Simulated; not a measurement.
# Si2N2H8O2 at 8 levels of theory: results, times and hardware

Si2N2H8O2 (SMILES N[SiH2][Si](N)(O)O) has 14 atoms, and is taken here as neutral and with spin multiplicity 1. A run at the CCSD(T)/def2-TZVPP level (320 basis functions) took 8.0 s, on one NVIDIA H100 GPU and 2 threads of an AMD EPYC 7R13 (Zen 3).

Neighbour distances include: Si–Si 2.34 Å, Si–O 1.64 to 1.65 Å, Si–N 1.72 to 1.73 Å, Si–H 1.49 to 1.50 Å. Single points, run with an electronic-structure code. Each run used one NVIDIA H100 GPU and 2 threads of an AMD EPYC 7R13 (Zen 3).

| Method | Basis | Energy (hartree) | Correlation energy (hartree) | HOMO–LUMO gap (eV) | Dipole (D) | Wall time | Notes |
| --- | --- | --- | --- | --- | --- | --- | --- |
| PBE-D4 | def2-TZVPP (320 functions) | −843.47275 | – | 5.04 | 2.50 | 2.7 s | also forces |
| r²SCAN-D4 | def2-TZVPP (320 functions) | −843.87880 | – | 5.74 | 2.53 | 3.3 s | also forces |
| B3LYP-D4 | def2-TZVPP (320 functions) | −844.12730 | – | 6.78 | 2.46 | 4.2 s | also forces |
| PBE0-D4 | def2-TZVPP (320 functions) | −843.53786 | – | 7.22 | – | 3.1 s |  |
| ωB97X-V | def2-TZVPP (320 functions) | −843.88414 | – | 11.56 | – | 4.6 s |  |
| B2PLYP | def2-TZVPP (320 functions) | −843.63940 | – | – | – | 3.5 s | 14 frozen orbitals |
| MP2 | def2-QZVPP (608 functions) | −842.74205 | −1.24312 | – | – | 4.4 s | 14 frozen orbitals |
| CCSD(T) | def2-TZVPP (320 functions) | −842.70584 | −1.23875 | – | – | 8.0 s | 14 frozen orbitals |

No ratio to PBE-D4/def2-TZVPP is drawn for the higher levels, because of different settings or a GPU on a shared host.

The CCSD(T)/def2-TZVPP run was launched with `dft run in.yaml --threads 2 --pin off --events-out ev --progress --plain --max-ram 22528MiB --backend cuda --devices 0, --max-vram 18GiB`.

Times are wall-clock times, each measured once on a host shared with other jobs, which makes it rough. Other jobs may have used the GPU too. The program was a development build of December 2026, and later builds may differ in speed. Unless noted, its times include a search for a lower state from other starts. Results belong to these settings; their convergence is not shown here.
